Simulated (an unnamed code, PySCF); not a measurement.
# Timings for C7H7ClO: CCSD(T) and more

C7H7ClO (SMILES COc1ccccc1Cl) has 16 atoms, and is taken here as neutral and with spin multiplicity 1. A run at the CCSD(T)/def2-SVP level (165 basis functions) took 3.0 min in the unnamed code, on 2 threads of an Intel Xeon at 2.5 GHz (Skylake/Cascade Lake).

Neighbour distances: C–Cl 1.73 Å, C–O 1.36 to 1.41 Å, C–C 1.38 to 1.40 Å, C–H 1.08 to 1.09 Å. NMR calculations, computed with PySCF 2.14.0 (with in-house routines). Settings: density fitting. Each one ran with 1 thread of an Arm Neoverse V1.

| Method | Basis | Mean C shielding (ppm) | Mean H shielding (ppm) | HOMO–LUMO gap (eV) | Notes |
| --- | --- | --- | --- | --- | --- |
| B97-D | STO-3G (56 functions) | 135.1 | 27.85 | 4.60 | continuum solvent, dimethylsulfoxide |
| HCTH407 | pcseg-1 (165 functions) | 73.7 | 26.12 | 4.28 |  |
| PBE0 | pcSseg-1 (195 functions) | 64.0 | 25.86 | 6.15 | also field gradients and fields on a grid |

No ratio to B97-D/STO-3G is drawn for PBE0/pcSseg-1, since the runs differ in settings.

Another geometry was used too. Neighbour distances: C–Cl 1.75 Å, C–O 1.35 to 1.41 Å, C–C 1.39 to 1.41 Å, C–H 1.09 to 1.10 Å. Single points, computed with the unnamed code. Each run used 2 threads of an Intel Xeon at 2.5 GHz (Skylake/Cascade Lake).

| Method | Basis | Energy (hartree) | Correlation energy (hartree) | Wall time | Notes |
| --- | --- | --- | --- | --- | --- |
| MP2 | def2-TZVPP (388 functions) | −805.17471 | −1.54002 | 78 s | 13 frozen orbitals |
| CCSD(T) | def2-SVP (165 functions) | −804.43653 | −1.34460 | 3.0 min | 13 frozen orbitals |

No cost ratio is given, since the runs differ in settings.

Neighbour distances: C–Cl 1.73 Å, C–O 1.36 to 1.41 Å, C–C 1.38 to 1.40 Å, C–H 1.08 to 1.09 Å. Single point, computed with the unnamed code. Settings: def2-SVP (165 functions); no search from other starts. r²SCAN-D4 took 9.3 s on 2 threads of an Intel Xeon at 2.5 GHz (Skylake/Cascade Lake). Result: energy −805.74706 hartree, HOMO–LUMO gap 4.57 eV.

The CCSD(T)/def2-SVP run was launched with `dft run input.yaml --threads 2 --pin off --max-ram 5220MiB --events-out events.jsonl --progress --plain --runs-dir runs`.

Times are wall-clock times, each measured once on a shared host, where other jobs can slow it. The unnamed code was a development build of December 2026, and later builds may differ in speed. Unless noted, its times include a search for a lower state from other starts. Results belong to these settings; their convergence is not shown here.
